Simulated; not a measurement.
C2H6Cl2Si at 4 levels of theory: results, times and hardware

C2H6Cl2Si (SMILES CC[SiH](Cl)Cl) has 11 atoms, and is taken here as neutral and with spin multiplicity 1. A run at the CCSD(T)/def2-SVP level (112 basis functions) took 7.8 s, on 2 threads of an Arm Neoverse V2.

Neighbour distances include: Si–Cl 2.08 Å, Si–C 1.88 Å, C–C 1.53 Å, Si–H 1.50 Å. Single points, computed with an electronic-structure code. Each run used 2 threads of an Arm Neoverse V2.

Method   Basis                       Energy (hartree)  Correlation energy (hartree)  HOMO–LUMO gap (eV)  Dipole (D)  Wall time  Notes
PBE0     def2-SVPD (166 functions)   −1288.89110       –                             8.64                2.38        5.1 s      also forces
MP2      def2-TZVPP (272 functions)  −1288.19937       −0.85156                      –                   –           6.0 s      17 frozen orbitals
CCSD(T)  def2-SVP (112 functions)    −1287.57152       −0.73087                      –                   –           7.8 s      17 frozen orbitals

No ratio to PBE0/def2-SVPD is drawn for MP2/def2-TZVPP or CCSD(T)/def2-SVP, since the runs differ in settings.

Another geometry was used too. Neighbour distances include: Si–Cl 2.02 Å, Si–C 1.91 Å, C–C 1.53 Å, Si–H 1.46 Å. Single point, computed with an electronic-structure code. Settings: def2-SVP (112 functions); no search from other starts. r²SCAN-D4 took 2.0 s on 2 threads of an Arm Neoverse V2. Result: energy −1289.25781 hartree.

The CCSD(T)/def2-SVP run was launched with:
    dft run input.yaml --threads 2 --pin off --max-ram 4350MiB --events-out events.jsonl --progress --plain --runs-dir runs

Times are wall-clock times, each measured once on a shared host, where other jobs can slow it. The program was a development build of December 2026, and later builds may differ in speed. Unless noted, its times include a search for a lower state from other starts. Results belong to these settings; their convergence is not shown here.
